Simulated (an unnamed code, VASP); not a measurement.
# The cost of calculations on Li6Nb6O18

The system is a slab of composition Li6Nb6O18. A relaxation of the atoms at the r²SCAN level (30 atoms, 5×5×1 k mesh) took 20 min in the unnamed code, on 4 threads of an Intel Xeon Platinum 8259CL (Cascade Lake).

Cell: 30 atoms, edges of 5.135, 5.480 and 25.223 Å, angles of 90°. Single point with forces, stress and fields on a grid, run with VASP 6.6.1. Settings: plane waves to 520 eV with PAW (Li_sv, Nb_sv, O); a 5×5×1 k mesh; no spin polarisation; PBEsol. Result: gap 2.34 eV, largest force 0.054 eV/Å.

Another structure of this composition, at the start: 30 atoms, edges of 5.185, 5.457 and 25.807 Å, angles of 90°. Relaxation of the atoms, computed with the unnamed code. Further output: fields on a grid. Settings: plane waves to 500 eV with PAW; a 5×5×1 k mesh; no spin polarisation. r²SCAN took 20 min on 4 threads of an Intel Xeon Platinum 8259CL (Cascade Lake). Result: no gap.

The r²SCAN run was launched with `dft run input.yaml --threads 4 --pin off --max-ram 10240MiB --backend cpu --events-out ev --progress --plain --runs-dir out`.

Each time is the wall time of a single run on a shared host, where other jobs can slow it. The times of the unnamed code are those of a development build of December 2026. Gaps lie between the cell's highest filled and lowest empty level on the k mesh. The results hold for the settings shown, and need not be converged.
